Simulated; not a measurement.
# The cost of calculations on CH3BN

CH3BN has 6 atoms, and is taken here as neutral and with spin multiplicity 2. A run at the PBE0-D4/def2-TZVPD level (138 basis functions) took 2.5 s, on 4 threads of an Arm Neoverse V1, building on an earlier run. Every run below took under ten seconds.

Neighbour distances: C–N 1.16 Å, B–C 1.58 Å, B–H 1.23 Å. Single points, run with an electronic-structure code. Settings: unrestricted. Each run used 4 threads of an Arm Neoverse V1.
- PBE-D4 (def2-TZVPD, 138 functions; no search from other starts; started from an earlier run): 2.2 s; energy −119.26943 hartree
- r²SCAN-D4 (def2-TZVPD, 138 functions; no search from other starts; started from an earlier run): 4.3 s; energy −119.35080 hartree
- B3LYP-D4 (x2c-TZVPPall, 135 functions; no search from other starts; density fitting; also forces): 2.1 s; energy −119.48806 hartree, dipole 1.80 D
- HSE06-D3(BJ)-ATM (def2-mTZVPP, 77 functions; also forces): 4.7 s; energy −119.25473 hartree, dipole 1.87 D
- PBE0-D4 (def2-TZVPD, 138 functions; no search from other starts; started from an earlier run): 2.5 s; energy −119.26721 hartree

No ratio to PBE-D4/def2-TZVPD is drawn for the higher levels, because of different settings or a start from an earlier run.

The PBE0-D4/def2-TZVPD run was launched with `dft run in.yaml --threads 4 --pin off --events-out ev --progress --plain --max-ram 3916MiB`.

Times are wall-clock times, each measured once on a host shared with other jobs, which makes it rough. The program was a development build of December 2026, and later builds may differ in speed. Unless noted, its times include a search for a lower state from other starts. Results belong to these settings; their convergence is not shown here.
